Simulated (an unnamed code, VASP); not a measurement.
How long does HSE06 take for Pt5?

The system is a slab of composition Pt5. A run at the HSE06 level (5 atoms, 10×10×1 k mesh) needed 61 s in the unnamed code, on 16 threads of an Arm Neoverse N1, building on an earlier run.

Cell: 5 atoms, edges of 2.807, 2.807 and 24.169 Å, angles of 90°, 90° and 120°. Single points with forces, stress and fields on a grid, computed with VASP 6.6.1. Settings: plane waves to 520 eV with PAW (Pt); a 12×12×1 k mesh; no spin polarisation. Each one ran with 1 MPI rank on an Intel Xeon Platinum 8259CL (Cascade Lake).

Method  Gap (eV)  Largest force (eV/Å)
PBE     none      0.254
r²SCAN  none      0.275

Another structure of this composition: 5 atoms, edges of 2.775, 2.775 and 26.062 Å, angles of 90°, 90° and 60°. Single point with forces, run with the unnamed code. Settings: plane waves to 420 eV with PAW; a 10×10×1 k mesh; no spin polarisation; started from an earlier run. HSE06 took 61 s on 16 threads of an Arm Neoverse N1. Result: no gap, largest force 0.201 eV/Å.

Another structure of this composition, at the start: 5 atoms, edges of 2.787, 2.787 and 23.883 Å, angles of 90°. Relaxation of the atoms, run with VASP 6.6.1. Settings: plane waves to 520 eV with PAW (Pt); a 13×13×1 k mesh; no spin polarisation; r²SCAN. Result: no gap.

The HSE06 run was launched with:
    dft run input.yaml --threads 16 --pin off --max-ram 32768MiB --backend cpu --events-out ev --progress --plain --runs-dir out

Times are wall-clock times, each measured once on a host shared with other jobs, which makes it rough. The times of the unnamed code are those of a development build of December 2026. The results hold for the settings shown, and need not be converged.
